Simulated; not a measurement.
# BaCo2As2: results and run times by method

The system is a crystal of composition BaCo2As2. A run at the HSE06 level (5 atoms, 8×8×8 k mesh) finished in 11 min, on 8 threads of an AMD EPYC (Zen 3).

Cell: 5 atoms, space group I4/mmm, edges of 6.898 Å, angles of 146.6°, 146.6° and 48°, 19.82 Å³ per atom. Single points with forces, stress and populations, run with an electronic-structure code. Settings: plane waves to 420 eV with PAW; spin-polarised.
- PBE (14×14×14 mesh; started from an earlier run; also field gradients): 64 s on 4 threads of an Intel Xeon at 2.5 GHz (Skylake/Cascade Lake); no gap, pressure 0.0 GPa, largest force 0.000 eV/Å, net moment 0.98 μB
- HSE06 (8×8×8 mesh): 11 min on 8 threads of an AMD EPYC (Zen 3); no gap, pressure −2.5 GPa, largest force 0.974 eV/Å, net moment 1.54 μB

No cost ratio is given, since the runs differ in hardware and settings.

The HSE06 run was launched with `dft run input.yaml --threads 8 --pin off --max-ram 22528MiB --backend cpu --events-out ev --progress --plain --runs-dir out`.

Times are wall-clock times, each measured once on a shared host, where other jobs can slow it. The program was a development build of December 2026, and later builds may differ in speed. With spin, its times can include a search for a lower state. The results hold for the settings shown, and need not be converged.
